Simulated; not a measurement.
# Timings for B31SbN32: PBEsol and HSE06

The system is a supercell of composition B31SbN32 with a charge of +1 per cell. A run at the HSE06 level (64 atoms, 1×1×1 shifted k mesh) finished in 1.7 min, on 7 threads of an Arm Neoverse V2.

Starting cell: 64 atoms, edges of 7.212 Å, angles of 90°, 5.86 Å³ per atom. Relaxation of the atoms, computed with an electronic-structure code. Further output: populations. Settings: plane waves to 420 eV with PAW; a 1×1×1 shifted k mesh; spin-polarised; symmetry off. PBEsol took 50 s on 7 threads of an Arm Neoverse V2. Result: gap 0.61 eV, net moment 1.00 μB.

Cell: 64 atoms, edges of 7.212 Å, angles of 90°, 5.86 Å³ per atom. Its atoms' positions may differ from those above. Single point with forces, populations and analysis of states, computed with an electronic-structure code. Settings: plane waves to 420 eV with PAW; a 1×1×1 shifted k mesh; spin-polarised; symmetry off. HSE06 took 1.7 min on 7 threads of an Arm Neoverse V2. Result: gap 1.89 eV, largest force 0.504 eV/Å, net moment 1.00 μB.

The forces show that the atoms are well away from equilibrium.

The HSE06 run was launched with `dft run in.yaml --threads 7 --pin off --max-ram 13300MiB --runs-dir r --events-out ev --progress --plain`.

Times are wall-clock times, each measured once on a host shared with other jobs, which makes it rough. The program was a development build of December 2026, and later builds may differ in speed. With spin, its times can include a search for a lower state. Gaps lie between the cell's highest filled and lowest empty level on the k mesh. The 1×1×1 mesh is coarse, and a denser one would cost more. The results hold for the settings shown, and need not be converged.
